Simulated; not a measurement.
The cost of calculations on NbW17S36

The system is a supercell of composition NbW17S36 with a charge of +1 per cell. A run at the HSE06 level (54 atoms, 1×1×1 shifted k mesh) took 22 s, on one NVIDIA H100 GPU and 2 threads of an AMD EPYC 7R13 (Zen 3), building on an earlier run. Every run below took under a minute.

Cell: 54 atoms, edges of 9.381, 9.381 and 12.165 Å, angles of 90°, 90° and 120°, 17.17 Å³ per atom. Single points with forces, computed with an electronic-structure code. Settings: a 1×1×1 shifted k mesh; no spin polarisation. Hardware for each run: one NVIDIA H100 GPU and 2 threads of an AMD EPYC 7R13 (Zen 3).

Method  Basis                         Gap (eV)  Largest force (eV/Å)  Wall time  Notes
PBE     PAW (an earlier set), 550 eV  0.27      0.014                 4.0 s
r²SCAN  PAW (an earlier set), 500 eV  0.32      0.306                 2.3 s
HSE06   PAW (an earlier set), 420 eV  –         0.545                 22 s       started from an earlier run; also populations and analysis of states

No ratio to PBE is drawn for r²SCAN or HSE06, since the runs differ in settings. At one k point in this cell, the results of HSE06 may be off.

Times are wall-clock times, each measured once on a host shared with other jobs, which makes it rough. Other jobs may have used the GPU too. The program was a development build of December 2026, and later builds may differ in speed. Gaps lie between the cell's highest filled and lowest empty level on the k mesh. The 1×1×1 mesh is coarse, and a denser one would cost more. Results belong to these settings; their convergence is not shown here.
